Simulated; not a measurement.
# Sn2Bi at 3 levels of theory: results, times and hardware

Sn2Bi has 3 atoms, and is taken here with a charge of +1 and with spin multiplicity 3, which need not be its ground state. A run at the PBE0-D4/def2-TZVP level (150 basis functions) took 11 s, on 2 threads of an Arm Neoverse V2.

Neighbour distances: Sn–Bi 2.83 Å, Sn–Sn 3.00 Å. Single points, computed with an electronic-structure code. Settings: def2-TZVP (150 functions); unrestricted; no search from other starts; core potential. Hardware for each run: 2 threads of an Arm Neoverse V2.

| Method | Energy (hartree) | Wall time | Notes |
| --- | --- | --- | --- |
| PBE-D4 | −643.08813 | 4.4 s | started from an earlier run |
| r²SCAN-D4 | −643.30832 | 11 s | started from an earlier run |
| PBE0-D4 | −643.06660 | 11 s |  |

No ratio to PBE-D4 is drawn for r²SCAN-D4 or PBE0-D4, because of different settings or a start from an earlier run.

The PBE0-D4 run was launched with `dft run in.yaml --threads 2 --pin off --events-out ev --progress --plain --max-ram 4352MiB`.

Each time is the wall time of a single run on a shared host, where other jobs can slow it. The program was a development build of December 2026, and later builds may differ in speed. The results hold for the settings shown, and need not be converged.
